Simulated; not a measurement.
# What PBEsol and r²SCAN cost for NaZn16Si16P32

The system is a supercell of composition NaZn16Si16P32 with a charge of +1 per cell. A run at the r²SCAN level (65 atoms, 1×1×1 shifted k mesh) finished in 53 s, on 7 threads of an Arm Neoverse V2. Every run below took under five minutes.

Starting cell: 65 atoms, edges of 10.705, 10.705 and 10.445 Å, angles of 90°, 18.41 Å³ per atom. Relaxation of the atoms, run with an electronic-structure code. Further output: populations. Settings: plane waves to 420 eV with PAW; a 1×1×1 shifted k mesh; no spin polarisation; symmetry off. PBEsol took 3.0 min on 7 threads of an Arm Neoverse V2. Result: gap 0.67 eV.

Cell: 65 atoms, edges of 10.705, 10.705 and 10.445 Å, angles of 90°, 18.41 Å³ per atom. Its atoms' positions may differ from those above. Single point with forces, populations and analysis of states, run with an electronic-structure code. Settings: plane waves to 500 eV with PAW; a 1×1×1 shifted k mesh; no spin polarisation; symmetry off. r²SCAN took 53 s on 7 threads of an Arm Neoverse V2. Result: gap 2.13 eV, largest force 0.151 eV/Å.

The r²SCAN run was launched with `dft run in.yaml --threads 7 --pin off --max-ram 13300MiB --runs-dir r --events-out ev --progress --plain`.

Times are wall-clock times, each measured once on a shared host, where other jobs can slow it. The program was a development build of December 2026, and later builds may differ in speed. Gaps lie between the cell's highest filled and lowest empty level on the k mesh. The results hold for the settings shown, and need not be converged.
